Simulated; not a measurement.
C31H19F3O5: results and run times by method

C31H19F3O5 (SMILES COc1ccc(-c2ccc(-c3ccc(-c4ccc(-c5ccc(-c6ccc(C(F)=C(F)F)cc6)o5)o4)o3)o2)cc1) has 58 atoms, and is taken here as neutral and with spin multiplicity 3, which need not be its ground state. A run at the PBE0-D4/def2-SVP level (641 basis functions) finished in 14 s, on one NVIDIA H100 GPU and 2 threads of an AMD EPYC 7R13 (Zen 3). Every run below took under a minute.

Neighbour distances: C–F 1.31 to 1.35 Å, C–O 1.35 to 1.41 Å, C–C 1.35 to 1.46 Å, C–H 1.09 to 1.10 Å. Single points, computed with an electronic-structure code. Settings: def2-SVP (641 functions); unrestricted; no search from other starts; density fitting. Each one ran with one NVIDIA H100 GPU and 2 threads of an AMD EPYC 7R13 (Zen 3).

Method   Energy (hartree)  Wall time  Notes
PBE-D4   −1864.84461       7.5 s      started from an earlier run
PBE0-D4  −1864.89050       14 s

No ratio is drawn from the two times, since the runs differ in settings.

The PBE0-D4 run was launched with:
    dft run in.yaml --threads 2 --pin off --events-out ev --progress --plain --max-ram 32768MiB --backend cuda --devices 0, --max-vram 18GiB

Each time is the wall time of a single run on a shared host, where other jobs can slow it. Other jobs may have used the GPU too. The times of the program are those of a development build of December 2026. Results belong to these settings; their convergence is not shown here.
